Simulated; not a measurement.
# How long does r²SCAN take for La2AlGe?

The system is a periodic cell of composition La2AlGe. A run at the r²SCAN level (32 atoms, 3×3×2 shifted k mesh) finished in 16 s, on 8 threads of an Intel Xeon 6975P-C (Granite Rapids). Every run below took under a minute.

Cell: 32 atoms, space group Amm2, edges of 9.207, 9.533 and 11.649 Å, angles of 90°, 90° and 118.9°, 27.98 Å³ per atom. Single point with forces and stress, computed with an electronic-structure code. Settings: plane waves to 420 eV with PAW; a 3×3×2 shifted k mesh; no spin polarisation. PBE took 25 s on 8 threads of an Arm Neoverse N1. Result: no gap, pressure 0.1 GPa, largest force 0.028 eV/Å.

Another cell: 32 atoms, space group Amm2, edges of 9.257, 9.538 and 11.628 Å, angles of 90°, 90° and 119°, 28.05 Å³ per atom. Single point with forces and stress, computed with an electronic-structure code. Settings: plane waves to 500 eV with PAW; a 3×3×2 shifted k mesh; no spin polarisation. r²SCAN took 16 s on 8 threads of an Intel Xeon 6975P-C (Granite Rapids). Result: no gap, pressure 0.1 GPa, largest force 0.033 eV/Å.

The r²SCAN run was launched with `dft run input.yaml --threads 8 --pin off --max-ram 14336MiB --backend cpu --events-out ev --progress --plain --runs-dir out`.

Each time is the wall time of a single run on a shared host, where other jobs can slow it. The times of the program are those of a development build of December 2026. The results hold for the settings shown, and need not be converged.
